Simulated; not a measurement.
# C5H14GeO: results and run times by method

C5H14GeO has 21 atoms, and is taken here as neutral and with spin multiplicity 1. A run at the CCSD(T)/def2-SVP level (186 basis functions) needed 17 s, on one NVIDIA H100 GPU and 2 threads of an AMD EPYC 7R13 (Zen 3), building on an earlier run. Every run below took under a minute.

Neighbour distances include: Ge–O 1.79 Å, Ge–C 1.94 to 1.95 Å, C–O 1.41 Å, C–C 1.52 Å. Single points, computed with an electronic-structure code. Settings: no search from other starts. Hardware for each run: one NVIDIA H100 GPU and 2 threads of an AMD EPYC 7R13 (Zen 3).

| Method | Basis | Energy (hartree) | Correlation energy (hartree) | HOMO–LUMO gap (eV) | Wall time | Notes |
| --- | --- | --- | --- | --- | --- | --- |
| LDA | def2-TZVP (318 functions) | −2345.72178 | – | 5.96 | 11 s | started from an earlier run |
| revPBE-D4 | def2-TZVP (318 functions) | −2351.12148 | – | 6.14 | 16 s | started from an earlier run |
| B97M-V | def2-TZVP (318 functions) | −2350.92117 | – | 6.70 | 16 s | started from an earlier run |
| r²SCAN-D4 | def2-TZVP (318 functions) | −2351.15816 | – | 6.82 | 14 s | started from an earlier run |
| HF | 6-31G (109 functions) | −2347.30315 | – | 15.26 | 14 s |  |
| B3LYP-D4 | 6-31G (109 functions) | −2350.88209 | – | 8.01 | 11 s |  |
| PBE0-D4 | def2-TZVP (318 functions) | −2350.74833 | – | 8.41 | 14 s | started from an earlier run |
| MP2 | def2-TZVP (318 functions) | −2349.20669 | −1.34747 | – | 19 s | 15 frozen orbitals; started from an earlier run |
| RPA@PBE | def2-TZVP (318 functions) | −2349.97475 | −2.20442 | – | 18 s | 15 frozen orbitals; started from an earlier run |
| CCSD(T) | def2-SVP (186 functions) | −2348.54678 | −1.25689 | – | 17 s | 15 frozen orbitals; started from an earlier run |

No ratio to LDA/def2-TZVP is drawn for the higher levels, because of different settings or a start from an earlier run. A busy host probably lengthened these runs.

The CCSD(T)/def2-SVP run was launched with `dft run in.yaml --threads 2 --pin off --events-out ev --progress --plain --max-ram 32768MiB --backend cuda --devices 0, --max-vram 18GiB`.

Each time is the wall time of a single run on a shared host, where other jobs can slow it. Other jobs may have used the GPU too. The times of the program are those of a development build of December 2026. The results hold for the settings shown, and need not be converged.
